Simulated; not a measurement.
The cost of calculations on Mo31GaHS64

The system is a supercell of composition Mo31GaHS64 with a charge of +1 per cell. A run at the HSE06 level (97 atoms, 1×1×1 shifted k mesh) took 2.3 min, on one NVIDIA H100 GPU and 4 threads of an AMD EPYC 7R13 (Zen 3), building on an earlier run.

Cell: 97 atoms, edges of 12.489, 12.489 and 12.083 Å, angles of 90°, 90° and 120°, 16.83 Å³ per atom. Single points with forces, run with an electronic-structure code. Settings: spin-polarised; total moment held. Hardware for each run: one NVIDIA H100 GPU and 4 threads of an AMD EPYC 7R13 (Zen 3).

Method  Basis                         k mesh         Gap (eV)  Largest force (eV/Å)  Net moment (μB)  Wall time  Notes
PBE     PAW (an earlier set), 420 eV  2×2×2 shifted  0.12      0.153                 1.00             55 s       started from an earlier run; also populations, field gradients and analysis of states
r²SCAN  PAW (an earlier set), 500 eV  1×1×1 shifted  0.31      0.358                 1.00             12 s
HSE06   PAW (an earlier set), 420 eV  1×1×1 shifted  –         0.563                 –                2.3 min    started from an earlier run; also populations, field gradients and analysis of states

No ratio to PBE is drawn for r²SCAN or HSE06, since the runs differ in settings. At one k point in this cell, the results of HSE06 may be off.

Each time is the wall time of a single run on a shared host, where other jobs can slow it. Other jobs may have used the GPU too. The times of the program are those of a development build of December 2026. With spin, its times can include a search for a lower state. Gaps lie between the cell's highest filled and lowest empty level on the k mesh. Results belong to these settings; their convergence is not shown here.
